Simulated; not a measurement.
# The cost of calculations on AlBGeH4

AlBGeH4 (SMILES [BH2][GeH-][AlH+]) has 7 atoms, and is taken here as neutral and with spin multiplicity 3, which need not be its ground state. A run at the r²SCAN-D4/def2-SVP level (84 basis functions) took 6.6 s, on 1 thread of an Arm Neoverse V1. Every run below took under ten seconds.

Neighbour distances include: Al–Ge 2.47 Å, B–Ge 2.01 Å, Ge–H 1.73 Å, Al–H 1.63 Å. Single points, run with an electronic-structure code. Settings: unrestricted. Hardware for each run: 1 thread of an Arm Neoverse V1.

| Method | Basis | Energy (hartree) | Wall time | Notes |
| --- | --- | --- | --- | --- |
| r²SCAN-D4 | def2-SVP (84 functions) | −2346.13074 | 6.6 s | no search from other starts |
| HF | STO-3G (36 functions) | −2317.26211 | 0.42 s |  |

No cost ratio is given, since the runs differ in settings.

The r²SCAN-D4/def2-SVP run was launched with `dft run input.yaml --threads 1 --pin off --max-ram 2610MiB --events-out events.jsonl --progress --plain --runs-dir runs`.

Each time is the wall time of a single run on a host shared with other jobs, which makes it rough. The program was a development build of December 2026, and later builds may differ in speed. Unless noted, its times include a search for a lower state from other starts. The results hold for the settings shown, and need not be converged.
